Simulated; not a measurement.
# The cost of calculations on CHF2MgSi

CHF2MgSi (SMILES [F][Mg-]1[CH]=[Si]1F) has 6 atoms, and is taken here with a charge of −1 and with spin multiplicity 1. A run at the r²SCAN-D4/def2-SVPD level (119 basis functions) finished in 4.2 s, on 2 threads of an Intel Xeon at 2.5 GHz (Skylake/Cascade Lake). Every run below took under ten seconds.

Neighbour distances include: Mg–Si 2.51 Å, Si–F 1.87 Å, Mg–F 1.82 Å, Si–C 1.83 Å. Single points, run with an electronic-structure code. Hardware for each run: 2 threads of an Intel Xeon at 2.5 GHz (Skylake/Cascade Lake).
- r²SCAN-D4 (def2-SVPD, 119 functions; no search from other starts): 4.2 s; energy −727.55872 hartree
- HF (STO-3G, 34 functions): 0.39 s; energy −716.46849 hartree

No ratio is drawn from the two times, since the runs differ in settings.

The r²SCAN-D4/def2-SVPD run was launched with `dft run input.yaml --threads 2 --pin off --max-ram 4350MiB --events-out events.jsonl --progress --plain --runs-dir runs`.

Each time is the wall time of a single run on a host shared with other jobs, which makes it rough. The program was a development build of December 2026, and later builds may differ in speed. Unless noted, its times include a search for a lower state from other starts. The results hold for the settings shown, and need not be converged.
